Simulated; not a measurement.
What HF and r²SCAN cost for C2H7LiN2

C2H7LiN2 has 12 atoms, and is taken here as neutral and with spin multiplicity 1. A run at the r²SCAN-D4/def2-SVP level (100 basis functions) needed 4.8 s, on 2 threads of an AMD EPYC (Zen 3). Every run below took under ten seconds.

Neighbour distances include: N–N 1.34 Å, C–N 1.26 to 1.44 Å, Li–N 2.03 to 2.14 Å, Li–C 2.40 Å. Single points, computed with an electronic-structure code. Each one ran with 2 threads of an AMD EPYC (Zen 3).

Method     Basis                     Energy (hartree)  Wall time  Notes
r²SCAN-D4  def2-SVP (100 functions)  −197.08751        4.8 s      no search from other starts
HF         STO-3G (32 functions)     −193.62328        0.72 s

No ratio is drawn from the two times, since the runs differ in settings.

The r²SCAN-D4/def2-SVP run was launched with:
    dft run input.yaml --threads 2 --pin off --max-ram 4350MiB --events-out events.jsonl --progress --plain --runs-dir runs

Times are wall-clock times, each measured once on a host shared with other jobs, which makes it rough. The program was a development build of December 2026, and later builds may differ in speed. Unless noted, its times include a search for a lower state from other starts. Results belong to these settings; their convergence is not shown here.
